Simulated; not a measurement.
# How long does PBE0 take for C9H8O2Ru?

C9H8O2Ru has 20 atoms, and is taken here with a charge of −1 and with spin multiplicity 2. A run at the PBE0-D4/def2-TZVP level (429 basis functions) finished in 75 s, on 4 threads of an Arm Neoverse V1. Every run below took under five minutes.

Neighbour distances: Ru–C 1.85 to 2.28 Å, C–O 1.15 Å, C–C 1.34 to 1.44 Å, C–H 1.09 to 1.10 Å. Single points, computed with an electronic-structure code. Settings: def2-TZVP (429 functions); unrestricted; no search from other starts; core potential. Each run used 4 threads of an Arm Neoverse V1.

| Method | Energy (hartree) | Wall time | Notes |
| --- | --- | --- | --- |
| PBE-D4 | −592.83837 | 32 s | started from an earlier run |
| r²SCAN-D4 | −593.15522 | 58 s | started from an earlier run |
| PBE0-D4 | −592.78868 | 75 s |  |

No ratio to PBE-D4 is drawn for r²SCAN-D4 or PBE0-D4, because of different settings or a start from an earlier run. The highest filled level lies above zero in at least one run, where the extra charge is then held only by the finite basis.

The PBE0-D4 run was launched with `dft run in.yaml --threads 4 --pin off --events-out ev --progress --plain --max-ram 6963MiB`.

Each time is the wall time of a single run on a shared host, where other jobs can slow it. The program was a development build of December 2026, and later builds may differ in speed. The results hold for the settings shown, and need not be converged.
